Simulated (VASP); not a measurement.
# What PBE and r²SCAN cost for RaF2

The system is a crystal of composition RaF2. A run at the r²SCAN level (3 atoms, 8×8×8 k mesh) needed 5.9 min in VASP, with 1 MPI rank on an AMD EPYC (Zen 5). Every run below took under ten minutes.

Cell: 3 atoms, space group I4/mmm, edges of 4.801 Å, angles of 133.7°, 133.7° and 67.5°, 18.94 Å³ per atom. Single points with forces and stress, computed with VASP 6.6.1. Settings: an 8×8×8 k mesh; no spin polarisation. Each run used 1 MPI rank on an AMD EPYC (Zen 5).

| Method | Basis | Gap (eV) | Pressure (GPa) | Largest force (eV/Å) | Wall time |
| --- | --- | --- | --- | --- | --- |
| PBE | PAW (F, Ra_sv), 600 eV | 4.67 | −0.2 | 0.003 | 1.8 min |
| PBEsol | PAW (F, Ra_sv), 600 eV | 4.53 | −3.7 | 0.037 | 90 s |
| r²SCAN | PAW (F, Ra_sv), 660 eV | 5.26 | −2.2 | 0.024 | 5.9 min |

No ratio to PBE is drawn for r²SCAN, since the runs differ in settings. The time of r²SCAN includes a first step with PBE, which took 94 s.

Each step of the r²SCAN run was launched with `mpirun -np 1 vasp_std > vasp.out`.

Each time is the wall time of a single run on a host shared with other jobs, which makes it rough. Gaps are read on the k mesh, which can miss the band edges. The results hold for the settings shown, and need not be converged.
